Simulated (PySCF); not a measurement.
# How long does B3LYP take for C3H6B2?

C3H6B2 (SMILES BBC1C=C1) has 11 atoms, and is taken here as neutral and with spin multiplicity 1. An NMR calculation at the B3LYP/pcSseg-2 level (264 basis functions) needed 30 s in PySCF, on 1 thread of an Arm Neoverse V1. Every run below took under a minute.

Neighbour distances include: C–C 1.28 to 1.54 Å, B–C 1.55 Å, B–B 1.66 Å, C–H 1.09 to 1.10 Å. NMR calculations, run with PySCF 2.14.0 (with in-house routines). Settings: pcSseg-2 (264 functions); density fitting.

| Method | Mean C shielding (ppm) | Mean H shielding (ppm) | HOMO–LUMO gap (eV) | Wall time | Hardware |
| --- | --- | --- | --- | --- | --- |
| LDA | 86.6 | 22.89 | 3.45 | 34 s | 1 thread, Arm Neoverse V1 |
| PBE | 90.8 | 23.64 | 3.58 | 38 s | 1 thread, Arm Neoverse V1 |
| B3LYP | 91.7 | 24.12 | 5.29 | 30 s | 1 thread, Arm Neoverse V1 |
| PBE0 | 96.4 | 23.83 | 5.72 | 23 s | 1 thread, Arm Neoverse V2 |

At the same numerical settings on the same kind of machine, B3LYP took about 0.81 times as long as PBE. A ratio under one can come from fewer iterations or a quieter host. No ratio to PBE is drawn for PBE0, since the runs differ in hardware.

Each time is the wall time of a single run on a host shared with other jobs, which makes it rough. Results belong to these settings; their convergence is not shown here.
